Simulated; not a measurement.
# How long does CCSD(T) take for CuAl2?

CuAl2 has 3 atoms, and is taken here with a charge of +1 and with spin multiplicity 1. A run at the CCSD(T)/def2-TZVPP level (148 basis functions) needed 7.0 s, on 2 threads of an Arm Neoverse V2, building on an earlier run. Every run below took under ten seconds.

Neighbour distances: Cu–Al 2.44 Å, Al–Al 2.50 Å. Single points, computed with an electronic-structure code. Each one ran with 2 threads of an Arm Neoverse V2.
- PBE-D4 (def2-TZVP, 119 functions; no search from other starts; started from an earlier run): 1.1 s; energy −2124.63600 hartree, HOMO–LUMO gap 1.45 eV
- r²SCAN-D4 (def2-TZVP, 119 functions; no search from other starts; started from an earlier run): 2.6 s; energy −2125.05844 hartree, HOMO–LUMO gap 1.63 eV
- PBE0-D4 (def2-TZVP, 119 functions): 1.5 s; energy −2124.65717 hartree, HOMO–LUMO gap 2.78 eV
- CCSD(T) (def2-TZVPP, 148 functions; 19 frozen orbitals; no search from other starts; started from an earlier run): 7.0 s; energy −2123.12089 hartree, correlation energy −0.61517 hartree

No ratio to PBE-D4/def2-TZVP is drawn for r²SCAN-D4/def2-TZVP, PBE0-D4/def2-TZVP or CCSD(T)/def2-TZVPP, because of different settings or a start from an earlier run.

The CCSD(T)/def2-TZVPP run was launched with `dft run in.yaml --threads 2 --pin off --events-out ev --progress --plain --max-ram 4352MiB`.

Each time is the wall time of a single run on a shared host, where other jobs can slow it. The program was a development build of December 2026, and later builds may differ in speed. Unless noted, its times include a search for a lower state from other starts. The results hold for the settings shown, and need not be converged.
